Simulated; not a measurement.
# What HF and r²SCAN cost for CH3ClSi3

CH3ClSi3 has 8 atoms, and is taken here as neutral and with spin multiplicity 1. A run at the r²SCAN-D4/def2-SVP level (101 basis functions) took 2.2 s, on 2 threads of an Arm Neoverse V1. Every run below took under ten seconds.

Neighbour distances include: Si–Cl 2.06 Å, Si–Si 2.32 to 2.40 Å, Si–C 1.79 to 1.87 Å, Si–H 1.48 Å. Single points, computed with an electronic-structure code. Each one ran with 2 threads of an Arm Neoverse V1.

| Method | Basis | Energy (hartree) | Wall time | Notes |
| --- | --- | --- | --- | --- |
| r²SCAN-D4 | def2-SVP (101 functions) | −1367.98066 | 2.2 s | no search from other starts |
| HF | STO-3G (44 functions) | −1350.47047 | 0.20 s |  |

No ratio is drawn from the two times, since the runs differ in settings.

The r²SCAN-D4/def2-SVP run was launched with `dft run input.yaml --threads 2 --pin off --max-ram 4350MiB --events-out events.jsonl --progress --plain --runs-dir runs`.

Times are wall-clock times, each measured once on a shared host, where other jobs can slow it. The times of the program are those of a development build of December 2026. Unless noted, its times include a search for a lower state from other starts. Results belong to these settings; their convergence is not shown here.
